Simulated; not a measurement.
# C4H10F2GeO2: results and run times by method

C4H10F2GeO2 (SMILES CC[O][Ge]([F])([F])[O]CC) has 19 atoms, and is taken here as neutral and with spin multiplicity 1. A run at the CCSD(T)/def2-TZVPP level (436 basis functions) needed 72 s, on one NVIDIA H100 GPU and 4 threads of an AMD EPYC 7R13 (Zen 3). Every run below took under five minutes.

Neighbour distances include: Ge–F 1.71 Å, Ge–O 1.74 Å, C–O 1.43 Å, C–C 1.51 Å. Single points, run with an electronic-structure code. Each run used one NVIDIA H100 GPU and 4 threads of an AMD EPYC 7R13 (Zen 3).

| Method | Basis | Energy (hartree) | Correlation energy (hartree) | HOMO–LUMO gap (eV) | Dipole (D) | Wall time | Notes |
| --- | --- | --- | --- | --- | --- | --- | --- |
| LDA | def2-TZVPP (436 functions) | −2578.93534 | – | 5.34 | – | 2.8 s |  |
| BLYP-D4 | def2-TZVPP (436 functions) | −2585.87996 | – | 5.52 | – | 3.3 s |  |
| B97M-V | def2-TZVPP (436 functions) | −2585.42517 | – | 6.34 | – | 5.5 s |  |
| r²SCAN-D4 | def2-TZVPP (436 functions) | −2585.67080 | – | 6.30 | 3.38 | 4.4 s | also forces |
| BHLYP-D4 | def2-TZVPP (436 functions) | −2585.67800 | – | 10.96 | – | 3.8 s |  |
| HSE06-D4 | def2-TZVPP (436 functions) | −2585.10486 | – | 7.54 | – | 4.6 s |  |
| PBE0-D4 | def2-TZVPP (436 functions) | −2585.12925 | – | 8.32 | – | 4.6 s |  |
| PBE-QIDH | def2-TZVPP (436 functions) | −2584.73517 | – | – | – | 3.7 s | 17 frozen orbitals |
| MP2 | def2-QZVPP (845 functions) | −2583.98822 | −2.30299 | – | – | 9.5 s | 17 frozen orbitals |
| RPA@PBE | def2-TZVPP (436 functions) | −2584.47782 | −2.98616 | – | – | 6.0 s | 17 frozen orbitals |
| CCSD(T) | def2-TZVPP (436 functions) | −2583.63933 | −2.02110 | – | – | 72 s | 17 frozen orbitals |

No ratio to LDA/def2-TZVPP is drawn for the higher levels, because of different settings or a GPU on a shared host.

The CCSD(T)/def2-TZVPP run was launched with `dft run in.yaml --threads 4 --pin off --events-out ev --progress --plain --max-ram 46080MiB --backend cuda --devices 0, --max-vram 37GiB`.

Times are wall-clock times, each measured once on a host shared with other jobs, which makes it rough. Other jobs may have used the GPU too. The program was a development build of December 2026, and later builds may differ in speed. Unless noted, its times include a search for a lower state from other starts. Results belong to these settings; their convergence is not shown here.
